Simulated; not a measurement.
# What PBE and r²SCAN cost for Ni5Ge3

The system is a crystal of composition Ni5Ge3. A run at the r²SCAN level (16 atoms, 4×4×4 k mesh) took 11 min, on 4 threads of an Intel Xeon at 2.5 GHz (Skylake/Cascade Lake).

Cell: 16 atoms, space group C2, edges of 6.398, 6.398 and 6.365 Å, angles of 116.5°, 116.5° and 63.4°, 12.40 Å³ per atom. Single points with forces, stress and populations, computed with an electronic-structure code. Hardware for each run: 4 threads of an Intel Xeon at 2.5 GHz (Skylake/Cascade Lake).

| Method | Basis | k mesh | Gap (eV) | Pressure (GPa) | Largest force (eV/Å) | Wall time | Notes |
| --- | --- | --- | --- | --- | --- | --- | --- |
| PBE | PAW, 420 eV | 4×4×4 | none | 1.9 | 0.143 | 3.7 min | spin-polarised |
| PBEsol | PAW, 420 eV | 8×8×8 | none | −5.8 | 0.157 | 5.1 min | no spin polarisation |
| r²SCAN | PAW, 500 eV | 4×4×4 | none | −4.4 | 0.206 | 11 min | spin-polarised |

No ratio to PBE is drawn for r²SCAN, since the runs differ in settings.

The r²SCAN run was launched with `dft run input.yaml --threads 4 --pin off --max-ram 10240MiB --backend cpu --events-out ev --progress --plain --runs-dir out`.

Times are wall-clock times, each measured once on a host shared with other jobs, which makes it rough. The program was a development build of December 2026, and later builds may differ in speed. Some runs may not have reached the lowest state. Results belong to these settings; their convergence is not shown here.
